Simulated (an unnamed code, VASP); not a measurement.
# Timings for BaO: PBEsol, HSE06 and more

The system is a periodic cell of composition BaO. A run at the HSE06 level (64 atoms, 1×1×1 k mesh) finished in 33 s in the unnamed code, on one NVIDIA GB300 GPU and 8 threads of an Arm Neoverse V2.

Cell: 64 atoms, space group Fm-3m, edges of 10.931 Å, angles of 90°, 20.41 Å³ per atom. Single points with forces, populations and analysis of states, run with the unnamed code. Settings: a 1×1×1 k mesh; no spin polarisation. Hardware for each run: one NVIDIA GB300 GPU and 8 threads of an Arm Neoverse V2.
- r²SCAN (plane waves to 500 eV with PAW): 4.6 s; gap 2.14 eV
- HSE06 (plane waves to 420 eV with PAW): 33 s; gap 3.11 eV

No ratio is drawn from the two times, since the runs differ in settings.

Another cell: 64 atoms, space group Fm-3m, edges of 10.981 Å, angles of 90°, 20.69 Å³ per atom. Single points, computed with VASP 6.6.1. Settings: a 1×1×1 shifted k mesh; no spin polarisation; symmetry off.
- PBEsol (plane waves to 600 eV with PAW (Ba_sv, O)): gap 2.49 eV, pressure 1.8 GPa
- r²SCAN (plane waves to 660 eV with PAW (Ba_sv, O)): gap 2.93 eV, pressure 4.2 GPa

Each step of the r²SCAN (VASP) run was launched with `mpirun -np 4 vasp_std > vasp.out`.

Each time is the wall time of a single run on a shared host, where other jobs can slow it. Other jobs may have used the GPU too. The times of the unnamed code are those of a development build of December 2026. Gaps are read on the k mesh, which can miss the band edges. Results belong to these settings; their convergence is not shown here.
